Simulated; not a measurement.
# CFSSi: results and run times by method

CFSSi (SMILES FC(=[Si])[S-]) has 4 atoms, and is taken here with a charge of −1 and with spin multiplicity 1. A run at the r²SCAN-D4/def2-SVPD level (94 basis functions) took 2.3 s, on 1 thread of an Arm Neoverse V1. Every run below took under ten seconds.

Neighbour distances: C–S 1.72 Å, Si–C 1.78 Å, C–F 1.42 Å. Single points, computed with an electronic-structure code. Each one ran with 1 thread of an Arm Neoverse V1.

| Method | Basis | Energy (hartree) | Wall time | Notes |
| --- | --- | --- | --- | --- |
| r²SCAN-D4 | def2-SVPD (94 functions) | −825.18545 | 2.3 s | no search from other starts |
| HF | STO-3G (28 functions) | −813.91434 | 0.16 s |  |

No ratio is drawn from the two times, since the runs differ in settings.

The r²SCAN-D4/def2-SVPD run was launched with `dft run input.yaml --threads 1 --pin off --max-ram 2610MiB --events-out events.jsonl --progress --plain --runs-dir runs`.

Each time is the wall time of a single run on a shared host, where other jobs can slow it. The program was a development build of December 2026, and later builds may differ in speed. Unless noted, its times include a search for a lower state from other starts. Results belong to these settings; their convergence is not shown here.
